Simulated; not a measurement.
# How long does CCSD(T) take for Te2Se3?

Te2Se3 has 5 atoms, and is taken here as neutral and with spin multiplicity 1. A run at the CCSD(T)/def2-SVP level (148 basis functions) finished in 93 s, on 4 threads of an Intel Xeon at 2.5 GHz, building on an earlier run. Every run below took under five minutes.

Neighbour distances: Te–Se 2.50 to 2.60 Å, Se–Se 2.53 Å. Single points, run with an electronic-structure code. Settings: no search from other starts; started from an earlier run. Hardware for each run: 4 threads of an Intel Xeon at 2.5 GHz.

| Method | Basis | Energy (hartree) | Correlation energy (hartree) | HOMO–LUMO gap (eV) | Dipole (D) | Wall time | Notes |
| --- | --- | --- | --- | --- | --- | --- | --- |
| PBE-D4 | def2-TZVP (244 functions) | −7739.77181 | – | 1.61 | 1.46 | 8.5 s | core potential; also forces |
| r²SCAN-D4 | def2-TZVP (244 functions) | −7741.01157 | – | 1.79 | – | 16 s | core potential |
| HF | STO-3G (108 functions) | −20215.06316 | – | 9.72 | – | 7.0 s |  |
| LC-ωPBE | def2-TZVP (244 functions) | −7739.86105 | – | 7.38 | – | 13 s | core potential |
| PBE0-D4 | def2-TZVP (244 functions) | −7740.01213 | – | 3.15 | – | 24 s | core potential |
| ωB97M-V | def2-TZVP (244 functions) | −7740.36046 | – | 6.87 | 1.44 | 56 s | core potential; also forces |
| PBE-QIDH | def2-TZVP (244 functions) | −7738.70863 | – | – | – | 25 s | 35 frozen orbitals; core potential |
| MP2 | def2-TZVP (244 functions) | −7735.34125 | −1.72667 | – | – | 25 s | 35 frozen orbitals; core potential |
| RPA@PBE | def2-TZVP (244 functions) | −7735.85261 | −2.34156 | – | – | 20 s | 35 frozen orbitals; core potential |
| CCSD(T) | def2-SVP (148 functions) | −7733.66973 | −0.98098 | – | – | 93 s | 35 frozen orbitals; core potential |

No ratio to PBE-D4/def2-TZVP is drawn for the higher levels, because of different settings or a start from an earlier run.

The CCSD(T)/def2-SVP run was launched with `dft run in.yaml --threads 4 --pin off --events-out ev --progress --plain --max-ram 8704MiB`.

Times are wall-clock times, each measured once on a host shared with other jobs, which makes it rough. The program was a development build of December 2026, and later builds may differ in speed. The results hold for the settings shown, and need not be converged.
